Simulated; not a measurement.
# How long does CCSD(T) take for AlBSiH5Cl?

AlBSiH5Cl has 9 atoms, and is taken here as neutral and with spin multiplicity 1. A run at the CCSD(T)/def2-SVP level (93 basis functions) needed 3.0 s, on 2 threads of an Intel Xeon Platinum 8259CL (Cascade Lake). Every run below took under ten seconds.

Neighbour distances include: Al–Cl 2.11 Å, Al–Si 2.34 Å, B–Si 2.07 Å, Al–B 2.12 Å. Single points, computed with an electronic-structure code. Each run used 2 threads of an Intel Xeon Platinum 8259CL (Cascade Lake).

| Method | Basis | Energy (hartree) | Correlation energy (hartree) | HOMO–LUMO gap (eV) | Dipole (D) | Wall time | Notes |
| --- | --- | --- | --- | --- | --- | --- | --- |
| PBE0 | def2-TZVPD (214 functions) | −1019.63195 | – | 5.14 | 0.66 | 7.5 s | also forces |
| MP2 | def2-TZVPP (227 functions) | −1018.52574 | −0.51757 | – | – | 5.1 s | 16 frozen orbitals |
| CCSD(T) | def2-SVP (93 functions) | −1018.10760 | −0.47037 | – | – | 3.0 s | 16 frozen orbitals |

No ratio to PBE0/def2-TZVPD is drawn for MP2/def2-TZVPP or CCSD(T)/def2-SVP, since the runs differ in settings.

The CCSD(T)/def2-SVP run was launched with `dft run input.yaml --threads 2 --pin off --max-ram 4350MiB --events-out events.jsonl --progress --plain --runs-dir runs`.

Each time is the wall time of a single run on a shared host, where other jobs can slow it. The program was a development build of December 2026, and later builds may differ in speed. Unless noted, its times include a search for a lower state from other starts. Results belong to these settings; their convergence is not shown here.
